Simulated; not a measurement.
# How long does CCSD(T) take for CH5Al2O3?

CH5Al2O3 has 11 atoms, and is taken here as neutral and with spin multiplicity 2. A run at the CCSD(T)/def2-TZVPP level (278 basis functions) needed 10 s, on one NVIDIA H100 GPU and 4 threads of an AMD EPYC 7R13 (Zen 3). Every run below took under a minute.

Neighbour distances: Al–O 1.67 to 1.69 Å, Al–C 1.97 Å, O–H 0.96 Å, C–H 1.09 to 1.10 Å. The geometry need not be a minimum. Single points, computed with an electronic-structure code. Settings: unrestricted.

| Method | Basis | Energy (hartree) | Correlation energy (hartree) | Wall time | Hardware | Notes |
| --- | --- | --- | --- | --- | --- | --- |
| LDA | def2-TZVPP (278 functions) | −747.89541 | – | 1.9 s | 4 threads, AMD EPYC 7R13 (Zen 3) |  |
| PBE-D4 | def2-TZVPP (278 functions) | −751.42731 | – | 3.1 s | 4 threads, AMD EPYC 7R13 (Zen 3) |  |
| B97M-V | def2-TZVPP (278 functions) | −751.80275 | – | 11 s | 4 threads, AMD EPYC 7R13 (Zen 3) |  |
| r²SCAN-D4 | def2-TZVPP (278 functions) | −751.81168 | – | 6.5 s | 4 threads, AMD EPYC 7R13 (Zen 3) |  |
| B3LYP-D4 | def2-TZVPP (278 functions) | −752.05583 | – | 5.5 s | 4 threads, AMD EPYC 7R13 (Zen 3) |  |
| PBE0-D4 | def2-TZVPP (278 functions) | −751.47631 | – | 6.5 s | 4 threads, AMD EPYC 7R13 (Zen 3) |  |
| ωB97M-V | def2-TZVPP (278 functions) | −751.87343 | – | 14 s | 4 threads, AMD EPYC 7R13 (Zen 3) |  |
| B2PLYP | def2-TZVPP (278 functions) | −751.58684 | – | 8.0 s | 4 threads, AMD EPYC 7R13 (Zen 3) | 14 frozen orbitals |
| MP2 | def2-QZVPP (518 functions) | −750.70189 | −1.10357 | 4.3 s | 1 × NVIDIA H100 + 4 threads, AMD EPYC 7R13 (Zen 3) | 14 frozen orbitals |
| RPA@PBE | def2-TZVPP (278 functions) | −751.11343 | −1.61480 | 8.5 s | 4 threads, AMD EPYC 7R13 (Zen 3) | 14 frozen orbitals |
| CCSD(T) | def2-TZVPP (278 functions) | −750.65349 | −1.08341 | 10 s | 1 × NVIDIA H100 + 4 threads, AMD EPYC 7R13 (Zen 3) | 14 frozen orbitals |

No ratio to PBE-D4/def2-TZVPP is drawn for the higher levels, because of different hardware or settings or searches for a lower state.

Neighbour distances at the start: Al–O 1.66 to 1.74 Å, Al–C 1.97 Å, O–H 0.96 Å, C–H 1.09 to 1.10 Å. Geometry optimisation, run with an electronic-structure code. Settings: def2-TZVP (228 functions); unrestricted. PBE0-D4 took 29 s on one NVIDIA H100 GPU and 4 threads of an AMD EPYC 7R13 (Zen 3). Result: energy −751.47160 hartree, dipole 1.25 D.

The CCSD(T)/def2-TZVPP run was launched with `dft run in.yaml --threads 4 --pin off --events-out ev --progress --plain --max-ram 46080MiB --backend cuda --devices 0, --max-vram 37GiB`.

Times are wall-clock times, each measured once on a host shared with other jobs, which makes it rough. Other jobs may have used the GPU too. The program was a development build of December 2026, and later builds may differ in speed. Unless noted, its times include a search for a lower state from other starts. Results belong to these settings; their convergence is not shown here.
